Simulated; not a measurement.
# The cost of calculations on C9H21ClSi

C9H21ClSi (SMILES CC(C)[Si](Cl)(C(C)C)C(C)C) has 32 atoms, and is taken here as neutral and with spin multiplicity 1. A run at the CCSD(T)/def2-TZVPP level (657 basis functions) finished in 1.7 min, on one NVIDIA H100 GPU and 11 threads of an AMD EPYC 7R13 (Zen 3). Every run below took under five minutes.

Neighbour distances: Si–Cl 2.09 Å, Si–C 1.89 Å, C–C 1.53 Å, C–H 1.09 to 1.10 Å. Single points, run with an electronic-structure code. Each run used one NVIDIA H100 GPU and 11 threads of an AMD EPYC 7R13 (Zen 3).

| Method | Basis | Energy (hartree) | Correlation energy (hartree) | HOMO–LUMO gap (eV) | Dipole (D) | Wall time | Notes |
| --- | --- | --- | --- | --- | --- | --- | --- |
| LDA | def2-TZVPP (657 functions) | −1099.50555 | – | 6.17 | – | 3.7 s |  |
| BLYP-D4 | def2-TZVPP (657 functions) | −1105.36457 | – | 6.30 | – | 4.2 s |  |
| B97M-V | def2-TZVPP (657 functions) | −1105.37015 | – | 6.77 | – | 5.0 s |  |
| r²SCAN-D4 | def2-TZVPP (657 functions) | −1105.26975 | – | 7.07 | 2.05 | 4.0 s | also forces |
| CAM-B3LYP-D4 | def2-TZVPP (657 functions) | −1105.37362 | – | 10.57 | – | 5.5 s |  |
| HSE06-D4 | def2-TZVPP (657 functions) | −1104.81492 | – | 7.63 | – | 5.5 s |  |
| PBE0-D4 | def2-TZVPP (657 functions) | −1104.85451 | – | 8.40 | – | 3.3 s |  |
| PBE-QIDH | def2-TZVPP (657 functions) | −1104.62027 | – | – | – | 6.0 s | 19 frozen orbitals |
| MP2 | def2-QZVPP (1283 functions) | −1103.78275 | −2.04249 | – | – | 11 s | 19 frozen orbitals |
| RPA@PBE | def2-TZVPP (657 functions) | −1104.81573 | −3.22477 | – | – | 18 s | 19 frozen orbitals |
| CCSD(T) | def2-TZVPP (657 functions) | −1103.82264 | −2.12018 | – | – | 1.7 min | 19 frozen orbitals |

No ratio to LDA/def2-TZVPP is drawn for the higher levels, because of different settings or a GPU on a shared host.

The CCSD(T)/def2-TZVPP run was launched with `dft run in.yaml --threads 11 --pin off --events-out ev --progress --plain --max-ram 174080MiB --backend cuda --devices 0, --max-vram 75GiB`.

Times are wall-clock times, each measured once on a host shared with other jobs, which makes it rough. The times of the program are those of a development build of December 2026. Unless noted, its times include a search for a lower state from other starts. Results belong to these settings; their convergence is not shown here.
